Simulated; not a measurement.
# Si2N3H7: results and run times by method

Si2N3H7 (SMILES N[SiH](N)N=[SiH2]) has 12 atoms, and is taken here as neutral and with spin multiplicity 1. A run at the r²SCAN-D4/def2-SVP level (113 basis functions) finished in 5.7 s, on 2 threads of an Intel Xeon at 2.5 GHz (Skylake/Cascade Lake). Every run below took under ten seconds.

Neighbour distances: Si–N 1.61 to 1.74 Å, Si–H 1.46 to 1.47 Å, N–H 1.01 Å. Single points, computed with an electronic-structure code. Each run used 2 threads of an Intel Xeon at 2.5 GHz (Skylake/Cascade Lake).
- r²SCAN-D4 (def2-SVP, 113 functions; no search from other starts): 5.7 s; energy −747.04441 hartree
- HF (STO-3G, 40 functions): 1.6 s; energy −736.46441 hartree

No ratio is drawn from the two times, since the runs differ in settings.

The r²SCAN-D4/def2-SVP run was launched with `dft run input.yaml --threads 2 --pin off --max-ram 4350MiB --events-out events.jsonl --progress --plain --runs-dir runs`.

Times are wall-clock times, each measured once on a host shared with other jobs, which makes it rough. The program was a development build of December 2026, and later builds may differ in speed. Unless noted, its times include a search for a lower state from other starts. Results belong to these settings; their convergence is not shown here.
